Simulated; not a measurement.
# The cost of calculations on Zn31BiTe31

The system is a supercell of composition Zn31BiTe31. A run at the HSE06 level (63 atoms, 1×1×1 shifted k mesh) took 3.4 min, on one NVIDIA GB300 GPU and 8 threads of an Arm Neoverse V2. Every run below took under five minutes.

Cell: 63 atoms, edges of 12.132 Å, angles of 90°, 28.34 Å³ per atom. Single points with forces, populations and analysis of states, computed with an electronic-structure code. Settings: a 1×1×1 shifted k mesh; spin-polarised; symmetry off. Each one ran with one NVIDIA GB300 GPU and 8 threads of an Arm Neoverse V2.

| Method | Basis | Gap (eV) | Largest force (eV/Å) | Net moment (μB) | Wall time |
| --- | --- | --- | --- | --- | --- |
| r²SCAN | PAW, 500 eV | 0.37 | 0.084 | 1.00 | 20 s |
| HSE06 | PAW, 420 eV | – | 0.498 | – | 3.4 min |

No cost ratio is given, since the runs differ in settings. At one k point in this cell, the results of HSE06 may be off.

The HSE06 run was launched with `dft run in.yaml --threads 8 --pin off --max-ram 118750MiB --runs-dir r --events-out ev --progress --plain --backend cuda --devices 0,`.

Times are wall-clock times, each measured once on a host shared with other jobs, which makes it rough. Other jobs may have used the GPU too. The times of the program are those of a development build of December 2026. With spin, its times can include a search for a lower state. Gaps lie between the cell's highest filled and lowest empty level on the k mesh. Results belong to these settings; their convergence is not shown here.
